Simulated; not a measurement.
# GdAuCu4: results and run times by method

The system is a crystal of composition GdAuCu4. A relaxation of cell and atoms at the r²SCAN level (6 atoms, 10×10×10 k mesh) finished in 27 min, on 1 thread of an Arm Neoverse N1.

Starting cell: 6 atoms, space group F-43m, edges of 5.071 Å, angles of 60°, 15.37 Å³ per atom. Relaxations of cell and atoms, run with an electronic-structure code. Further output: populations. Settings: a 10×10×10 k mesh; spin-polarised.
- PBE (plane waves to 420 eV with PAW): 5.6 min on 1 thread of an Arm Neoverse V1; relaxed volume 15.38 Å³/atom, no gap, net moment 7.22 μB
- r²SCAN (plane waves to 500 eV with PAW): 27 min on 1 thread of an Arm Neoverse N1; relaxed volume 14.89 Å³/atom, no gap, net moment 7.38 μB

No cost ratio is given, since the runs differ in hardware and settings.

The r²SCAN run was launched with `dft run input.yaml --threads 1 --pin off --max-ram 2560MiB --backend cpu --events-out ev --progress --plain --runs-dir out`.

Each time is the wall time of a single run on a shared host, where other jobs can slow it. The program was a development build of December 2026, and later builds may differ in speed. With spin, its times can include a search for a lower state. Some runs may not have reached the lowest state. The results hold for the settings shown, and need not be converged.
